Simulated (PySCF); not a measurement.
# Timings for C4H12BPSi: revPBE and PBE0

C4H12BPSi (SMILES [SiH3]PBC1CCC1) has 19 atoms, and is taken here as neutral and with spin multiplicity 1. An NMR calculation at the PBE0/pcSseg-1 level (193 basis functions) needed 44 s in PySCF, on 1 thread of an Intel Xeon Platinum 8488C (Sapphire Rapids). Every run below took under a minute.

Neighbour distances include: Si–P 2.22 Å, B–P 1.85 Å, C–C 1.53 to 1.56 Å, B–C 1.57 Å. NMR calculations with field gradients, run with PySCF 2.14.0 (with in-house routines). Settings: density fitting. Each run used 1 thread of an Intel Xeon Platinum 8488C (Sapphire Rapids).

| Method | Basis | Mean C shielding (ppm) | Mean H shielding (ppm) | HOMO–LUMO gap (eV) | Wall time | Notes |
| --- | --- | --- | --- | --- | --- | --- |
| revPBE | 6-31++G** (206 functions) | 165.3 | 28.39 | 3.90 | 50 s | continuum solvent, tetrahydrofuran; also a triplet excitation |
| PBE0 | pcSseg-1 (193 functions) | 159.9 | 28.45 | 5.78 | 44 s | also fields on a grid |

No ratio is drawn from the two times, since the runs differ in settings.

Times are wall-clock times, each measured once on a host shared with other jobs, which makes it rough. The results hold for the settings shown, and need not be converged.
